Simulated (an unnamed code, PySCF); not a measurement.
# How long does CCSD(T) take for C5H3N?

C5H3N (SMILES C#CC(=C)C#N) has 9 atoms, and is taken here as neutral and with spin multiplicity 1. A run at the CCSD(T)/def2-SVP level (99 basis functions) finished in 7.8 s in the unnamed code, on 2 threads of an Intel Xeon at 2.7 GHz.

Neighbour distances: C–N 1.16 Å, C–C 1.22 to 1.44 Å, C–H 1.07 to 1.09 Å. Single points, run with the unnamed code. Hardware for each run: 2 threads of an Intel Xeon at 2.7 GHz.
- MP2 (def2-TZVPP, 228 functions; 6 frozen orbitals): 6.9 s; energy −246.47029 hartree, correlation energy −0.94836 hartree
- CCSD(T) (def2-SVP, 99 functions; 6 frozen orbitals): 7.8 s; energy −246.09673 hartree, correlation energy −0.85292 hartree

No cost ratio is given, since the runs differ in settings.

Another geometry was used too. Neighbour distances: C–N 1.16 Å, C–C 1.21 to 1.44 Å, C–H 1.07 to 1.09 Å. NMR calculation, computed with PySCF 2.14.0 (with in-house routines). Settings: pcSseg-1 (117 functions); density fitting; PBE0. Result: mean C shielding 73.2 ppm, mean H shielding 25.79 ppm, HOMO–LUMO gap 5.66 eV.

Another geometry was used too. Neighbour distances: C–N 1.15 Å, C–C 1.20 to 1.42 Å, C–H 1.05 to 1.08 Å. Single point, run with the unnamed code. Settings: def2-SVP (99 functions); no search from other starts. r²SCAN-D4 took 1.3 s on 2 threads of an Intel Xeon at 2.7 GHz. Result: energy −246.63208 hartree.

The CCSD(T)/def2-SVP run was launched with `dft run input.yaml --threads 2 --pin off --max-ram 4350MiB --events-out events.jsonl --progress --plain --runs-dir runs`.

Each time is the wall time of a single run on a shared host, where other jobs can slow it. The unnamed code was a development build of December 2026, and later builds may differ in speed. Unless noted, its times include a search for a lower state from other starts. The results hold for the settings shown, and need not be converged.
